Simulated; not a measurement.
# Timings for CH7Al2BO: LDA, CCSD(T) and more

CH7Al2BO (SMILES [BH2][Al]([CH3])[O][AlH2]) has 12 atoms, and is taken here as neutral and with spin multiplicity 1. A run at the CCSD(T)/def2-TZVPP level (275 basis functions) took 2.5 min, on 4 threads of an Arm Neoverse V1. Every run below took under five minutes.

Neighbour distances include: Al–O 1.68 to 1.69 Å, Al–C 1.95 Å, Al–B 2.13 Å, Al–H 1.58 Å. Single points, run with an electronic-structure code. Hardware for each run: 4 threads of an Arm Neoverse V1.

| Method | Basis | Energy (hartree) | Correlation energy (hartree) | HOMO–LUMO gap (eV) | Dipole (D) | Wall time | Notes |
| --- | --- | --- | --- | --- | --- | --- | --- |
| LDA | def2-TZVPP (275 functions) | −624.02241 | – | 2.48 | – | 1.6 s |  |
| BLYP-D4 | def2-TZVPP (275 functions) | −627.35273 | – | 2.75 | – | 2.8 s |  |
| B97M-V | def2-TZVPP (275 functions) | −627.26216 | – | 3.15 | – | 12 s |  |
| r²SCAN-D4 | def2-TZVPP (275 functions) | −627.24597 | – | 3.28 | 0.74 | 6.0 s | also forces |
| BHLYP-D4 | def2-TZVPP (275 functions) | −627.32886 | – | 7.06 | – | 3.9 s |  |
| HSE06-D4 | def2-TZVPP (275 functions) | −626.96173 | – | 4.10 | – | 3.8 s |  |
| PBE0-D4 | def2-TZVPP (275 functions) | −626.98283 | – | 4.88 | – | 3.5 s |  |
| PBE-QIDH | def2-TZVPP (275 functions) | −626.78377 | – | – | – | 6.5 s | 13 frozen orbitals |
| MP2 | def2-QZVPP (521 functions) | −626.21423 | −0.71443 | – | – | 26 s | 13 frozen orbitals |
| RPA@PBE | def2-TZVPP (275 functions) | −626.59259 | −1.17233 | – | – | 7.0 s | 13 frozen orbitals |
| CCSD(T) | def2-TZVPP (275 functions) | −626.22167 | −0.74362 | – | – | 2.5 min | 13 frozen orbitals |

On like hardware and at like settings, PBE-QIDH/def2-TZVPP took about 4.2 times as long as LDA/def2-TZVPP, RPA@PBE/def2-TZVPP about 4.5 times and CCSD(T)/def2-TZVPP about 98 times. No ratio to LDA/def2-TZVPP is drawn for r²SCAN-D4/def2-TZVPP or MP2/def2-QZVPP, since the runs differ in settings.

Times are wall-clock times, each measured once on a shared host, where other jobs can slow it. The times of the program are those of a development build of December 2026. Unless noted, its times include a search for a lower state from other starts. The results hold for the settings shown, and need not be converged.
